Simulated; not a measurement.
# How long does r²SCAN take for CH3AlF2O2?

CH3AlF2O2 (SMILES O=C[OH+][AlH-]([F])[F]) has 9 atoms, and is taken here as neutral and with spin multiplicity 1. A run at the r²SCAN-D4/def2-SVP level (103 basis functions) needed 1.6 s, on 2 threads of an Arm Neoverse V2. Every run below took under ten seconds.

Neighbour distances include: Al–F 1.65 Å, Al–O 2.02 Å, C–O 1.18 to 1.36 Å, Al–H 1.51 Å. Single points, computed with an electronic-structure code. Hardware for each run: 2 threads of an Arm Neoverse V2.

| Method | Basis | Energy (hartree) | Wall time | Notes |
| --- | --- | --- | --- | --- |
| r²SCAN-D4 | def2-SVP (103 functions) | −632.04937 | 1.6 s | no search from other starts |
| HF | STO-3G (37 functions) | −621.98850 | 0.14 s |  |

No ratio is drawn from the two times, since the runs differ in settings.

The r²SCAN-D4/def2-SVP run was launched with `dft run input.yaml --threads 2 --pin off --max-ram 4350MiB --events-out events.jsonl --progress --plain --runs-dir runs`.

Each time is the wall time of a single run on a shared host, where other jobs can slow it. The program was a development build of December 2026, and later builds may differ in speed. Unless noted, its times include a search for a lower state from other starts. Results belong to these settings; their convergence is not shown here.
